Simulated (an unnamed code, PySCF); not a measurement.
C5H3F3: results and run times by method

C5H3F3 (SMILES C#CC=CC(F)(F)F) has 11 atoms, and is taken here as neutral and with spin multiplicity 1. A run at the CCSD(T)/def2-SVP level (127 basis functions) needed 60 s in the unnamed code, on 2 threads of an AMD EPYC 7R43 (Zen 3). Every run below took under five minutes.

Neighbour distances: C–F 1.33 to 1.34 Å, C–C 1.21 to 1.49 Å, C–H 1.07 to 1.10 Å. Single points, run with the unnamed code. Each run used 2 threads of an AMD EPYC 7R43 (Zen 3).

Method   Basis                       Energy (hartree)  Correlation energy (hartree)  HOMO–LUMO gap (eV)  Dipole (D)  Wall time  Notes
PBE0     def2-SVPD (193 functions)   −490.92908        –                             6.01                2.40        13 s       also forces
MP2      def2-TZVPP (290 functions)  −491.04236        −1.50771                      –                   –           17 s       8 frozen orbitals
CCSD(T)  def2-SVP (127 functions)    −490.20263        −1.25656                      –                   –           60 s       8 frozen orbitals

No ratio to PBE0/def2-SVPD is drawn for MP2/def2-TZVPP or CCSD(T)/def2-SVP, since the runs differ in settings.

Another geometry was used too. Neighbour distances: C–F 1.34 to 1.35 Å, C–C 1.20 to 1.50 Å, C–H 1.05 to 1.08 Å. NMR calculations, run with PySCF 2.14.0 (with in-house routines). Settings: pcSseg-1 (151 functions); density fitting. Each run used 1 thread of an Intel Xeon 6975P-C (Granite Rapids).

Method  Mean C shielding (ppm)  Mean H shielding (ppm)  HOMO–LUMO gap (eV)  Notes
PBE     63.6                    26.01                   4.00                continuum solvent, chloroform
PBE0    68.7                    26.28                   5.95                also field gradients

Another geometry was used too. Neighbour distances: C–F 1.34 to 1.35 Å, C–C 1.20 to 1.49 Å, C–H 1.05 to 1.08 Å. Single point, run with the unnamed code. Settings: def2-SVP (127 functions); no search from other starts. r²SCAN-D4 took 3.9 s on 2 threads of an AMD EPYC 7R43 (Zen 3). Result: energy −491.17188 hartree, HOMO–LUMO gap 4.43 eV.

The CCSD(T)/def2-SVP run was launched with:
    dft run input.yaml --threads 2 --pin off --max-ram 5220MiB --events-out events.jsonl --progress --plain --runs-dir runs

Each time is the wall time of a single run on a shared host, where other jobs can slow it. The times of the unnamed code are those of a development build of December 2026. Unless noted, its times include a search for a lower state from other starts. Results belong to these settings; their convergence is not shown here.
